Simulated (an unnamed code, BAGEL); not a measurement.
# What HF and CCSDTQ cost for CH3FN2

CH3FN2 has 7 atoms, and is taken here with a charge of −1 and with spin multiplicity 2. A run at the CCSDTQ/STO-3G level (23 basis functions) finished in 5.5 min in the unnamed code, on 1 thread of an Arm Neoverse V1. Every run below took under ten minutes.

Neighbour distances: C–F 1.35 Å, C–N 1.25 to 1.36 Å, N–H 1.00 to 1.01 Å. Single point, run with the unnamed code. Settings: STO-3G (23 functions); restricted open-shell; density fitting; scalar-relativistic. CCSDTQ (4 frozen orbitals) took 5.5 min on 1 thread of an Arm Neoverse V1. Result: energy −244.59313 hartree, correlation energy −0.15936 hartree.

The geometry is the same as above. Single point, run with BAGEL 1.2.2. Settings: def2-SVPD (107 functions); restricted open-shell; density fitting with qzvpp-jkfit. HF took 4.8 s on 1 thread of an Intel Xeon Platinum 8581C (Emerald Rapids). Result: energy −247.62704 hartree.

The CCSDTQ/STO-3G run was launched with `dft run molecule.yaml --threads 1 --pin off --max-ram 2610MiB --events-out events.jsonl --progress --plain --runs-dir runs`.

Each time is the wall time of a single run on a host shared with other jobs, which makes it rough. The times of the unnamed code are those of a development build of December 2026. Unless noted, its times include a search for a lower state from other starts. Results belong to these settings; their convergence is not shown here.
